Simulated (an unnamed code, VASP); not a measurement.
# How long does r²SCAN take for Sr2MoO4?

The system is a crystal of composition Sr2MoO4. A run at the r²SCAN level (7 atoms, 11×11×11 k mesh) took 76 min in VASP, with 1 MPI rank on an Intel Xeon.

Cell: 7 atoms, space group I4/mmm, edges of 7.044 Å, angles of 147.9°, 147.9° and 46°, 14.04 Å³ per atom. Single points with forces and stress, computed with VASP 6.6.1. Settings: no spin polarisation.

| Method | Basis | k mesh | Gap (eV) | Pressure (GPa) | Largest force (eV/Å) | Wall time | Hardware |
| --- | --- | --- | --- | --- | --- | --- | --- |
| PBE | PAW (Mo_sv, O, Sr_sv), 520 eV | 10×10×10 | none | 3.1 | 0.096 | 11 min | 1 MPI rank, Intel Xeon 6975P-C (Granite Rapids) |
| r²SCAN | PAW (Mo_sv, O, Sr_sv), 660 eV | 11×11×11 | none | 0.2 | 0.039 | 76 min | 1 MPI rank, Intel Xeon |

No cost ratio is given, since the runs differ in hardware and settings. The time of r²SCAN includes a first step with PBE, which took 21 min.

Starting cell: 14 atoms, space group I4/mmm, edges of 6.961, 6.961 and 7.892 Å, angles of 106.5°, 106.5° and 32.9°, 14.19 Å³ per atom. Relaxation of cell and atoms, run with the unnamed code. Further output: populations. Settings: plane waves to 500 eV with PAW; an 8×8×4 k mesh; spin-polarised; started from an earlier run; r²SCAN on 4 threads of an Arm Neoverse N1. Result: relaxed volume 14.17 Å³/atom, no gap.

Each step of the r²SCAN (VASP) run was launched with `mpirun -np 1 vasp_std > vasp.out`.

Times are wall-clock times, each measured once on a host shared with other jobs, which makes it rough. Results belong to these settings; their convergence is not shown here.
